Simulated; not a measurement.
# How long does CCSD(T) take for ZrSiH4O4Cl4?

ZrSiH4O4Cl4 has 14 atoms, and is taken here as neutral and with spin multiplicity 1. A run at the CCSD(T)/def2-TZVPP level needed 66 s, on one NVIDIA H100 GPU and 4 threads of an AMD EPYC 7R13 (Zen 3). Every run below took under five minutes.

Neighbour distances include: Zr–Cl 2.33 to 3.13 Å, Zr–Si 3.09 Å, Zr–O 2.15 to 2.37 Å, Si–O 1.62 to 1.69 Å. The geometry comes from a search for a transition state. Single points, run with an electronic-structure code. Settings: def2-TZVPP; core potential. Each one ran with one NVIDIA H100 GPU and 4 threads of an AMD EPYC 7R13 (Zen 3).

| Method | Energy (hartree) | Dipole (D) | Wall time | Notes |
| --- | --- | --- | --- | --- |
| LDA | −2472.08351 | 5.28 | 4.7 s | also forces |
| PBE-D4 | −2480.22721 | 5.29 | 4.8 s | also forces |
| B97M-V | −2480.79068 | 5.49 | 7.6 s | also forces |
| r²SCAN-D4 | −2481.16718 | 5.48 | 4.8 s | also forces |
| B3LYP-D4 | −2481.53270 | 5.42 | 6.7 s | also forces |
| PBE0-D4 | −2480.36834 | 5.47 | 5.8 s | also forces |
| ωB97M-V | −2481.14637 | 5.56 | 10 s | also forces |
| PBE-QIDH | −2479.85008 | – | 5.8 s |  |
| MP2 | −2478.20496 | – | 4.3 s |  |
| CCSD(T) | −2478.35535 | – | 66 s |  |

No ratio to PBE-D4 is drawn for the higher levels, because of different settings or a GPU on a shared host.

Times are wall-clock times, each measured once on a shared host, where other jobs can slow it. Other jobs may have used the GPU too. The times of the program are those of a development build of December 2026. Unless noted, its times include a search for a lower state from other starts. Results belong to these settings; their convergence is not shown here.
